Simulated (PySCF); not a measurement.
Timings for C5H2F4O2: B97-2 and PBE0

C5H2F4O2 (SMILES Fc1occc1OC(F)(F)F) has 13 atoms, and is taken here as neutral and with spin multiplicity 1. An NMR calculation at the PBE0/pcSseg-1 level (197 basis functions) finished in 89 s in PySCF, on 1 thread of an Intel Xeon at 2.5 GHz.

Neighbour distances: C–F 1.32 to 1.34 Å, C–O 1.32 to 1.39 Å, C–C 1.36 to 1.42 Å, C–H 1.07 Å. NMR calculations, run with PySCF 2.14.0 (with in-house routines). Settings: density fitting.

Method  Basis                     Mean C shielding (ppm)  Mean H shielding (ppm)  HOMO–LUMO gap (eV)  Wall time  Hardware
B97-2   6-31G* (158 functions)    77.3                    26.00                   6.56                20 s       1 thread, Intel Xeon Platinum 8488C (Sapphire Rapids)
PBE0    pcSseg-1 (197 functions)  56.4                    24.83                   6.82                89 s       1 thread, Intel Xeon at 2.5 GHz

No ratio is drawn from the two times, since the runs differ in hardware and settings.

Times are wall-clock times, each measured once on a shared host, where other jobs can slow it. The results hold for the settings shown, and need not be converged.
